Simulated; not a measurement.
# How long does CCSDT(Q) take for WN2?

WN2 has 3 atoms, and is taken here with a charge of +1 and with spin multiplicity 4, which need not be its ground state. A run at the CCSDT(Q)/def2-SVP level (60 basis functions) took 19 s, on one NVIDIA H100 GPU and 2 threads of an AMD EPYC 7R13 (Zen 3). Every run below took under a minute.

Neighbour distances: W–N 1.89 Å, N–N 1.13 Å. Single points, computed with an electronic-structure code. Settings: def2-SVP (60 functions); core potential.

| Method | Energy (hartree) | Correlation energy (hartree) | Wall time | Hardware | Notes |
| --- | --- | --- | --- | --- | --- |
| PBE | −176.01720 | – | 24 s | 1 thread, AMD EPYC 7R13 (Zen 3) | unrestricted |
| r²SCAN | −176.07848 | – | 46 s | 1 thread, AMD EPYC 7R13 (Zen 3) | unrestricted |
| HF | −174.89377 | – | 8.5 s | 1 thread, AMD EPYC 7R13 (Zen 3) | unrestricted |
| B3LYP | −176.11340 | – | 24 s | 1 thread, AMD EPYC 7R13 (Zen 3) | unrestricted |
| PBE0 | −175.96178 | – | 13 s | 1 thread, AMD EPYC 7R13 (Zen 3) | unrestricted |
| ωB97M-V | −175.97057 | – | 54 s | 1 thread, AMD EPYC 7R13 (Zen 3) | unrestricted |
| PBE-QIDH | −175.70898 | – | 40 s | 1 thread, AMD EPYC 7R13 (Zen 3) | 6 frozen orbitals; unrestricted |
| RPA@PBE | −175.45848 | −0.61819 | 28 s | 1 thread, AMD EPYC 7R13 (Zen 3) | 6 frozen orbitals; unrestricted |
| CCSD(T) | −175.28326 | −0.43502 | 49 s | 1 thread, AMD EPYC 7R13 (Zen 3) | 6 frozen orbitals; restricted open-shell |
| CCSDT(Q) | −175.29088 | −0.44263 | 19 s | 1 × NVIDIA H100 + 2 threads, AMD EPYC 7R13 (Zen 3) | 6 frozen orbitals; restricted open-shell |

No ratio to PBE is drawn for the higher levels, because of different hardware or settings or searches for a lower state. ⟨S²⟩ of the unrestricted determinant reaches 4.99, against 3.75 for a pure spin state. CCSDT(Q) lies 7.62 millihartree below CCSD(T).

The CCSDT(Q) run was launched with `dft run in.yaml --threads 2 --pin off --events-out ev --progress --plain --max-ram 16896MiB --backend cuda --devices 0, --max-vram 18GiB`.

Times are wall-clock times, each measured once on a shared host, where other jobs can slow it. Other jobs may have used the GPU too. The program was a development build of December 2026, and later builds may differ in speed. Unless noted, its times include a search for a lower state from other starts. Results belong to these settings; their convergence is not shown here.
